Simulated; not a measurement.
Timings for AlSi2H3F2: HF and r²SCAN

AlSi2H3F2 (SMILES [F][Al]([F])[Si][SiH3]) has 8 atoms, and is taken here as neutral and with spin multiplicity 1. A run at the r²SCAN-D4/def2-SVP level (97 basis functions) finished in 2.0 s, on 1 thread of an Intel Xeon 6975P-C (Granite Rapids). Every run below took under ten seconds.

Neighbour distances: Si–Si 2.34 Å, Al–Si 2.40 Å, Al–F 1.67 Å, Si–H 1.47 Å. Single points, run with an electronic-structure code. Each run used 1 thread of an Intel Xeon 6975P-C (Granite Rapids).

Method     Basis                    Energy (hartree)  HOMO–LUMO gap (eV)  Wall time  Notes
r²SCAN-D4  def2-SVP (97 functions)  −1022.39965       1.27                2.0 s      no search from other starts
HF         STO-3G (40 functions)    −1008.05555       –                   0.20 s

No ratio is drawn from the two times, since the runs differ in settings.

The r²SCAN-D4/def2-SVP run was launched with:
    dft run input.yaml --threads 1 --pin off --max-ram 2610MiB --events-out events.jsonl --progress --plain --runs-dir runs

Each time is the wall time of a single run on a shared host, where other jobs can slow it. The program was a development build of December 2026, and later builds may differ in speed. Unless noted, its times include a search for a lower state from other starts. The results hold for the settings shown, and need not be converged.
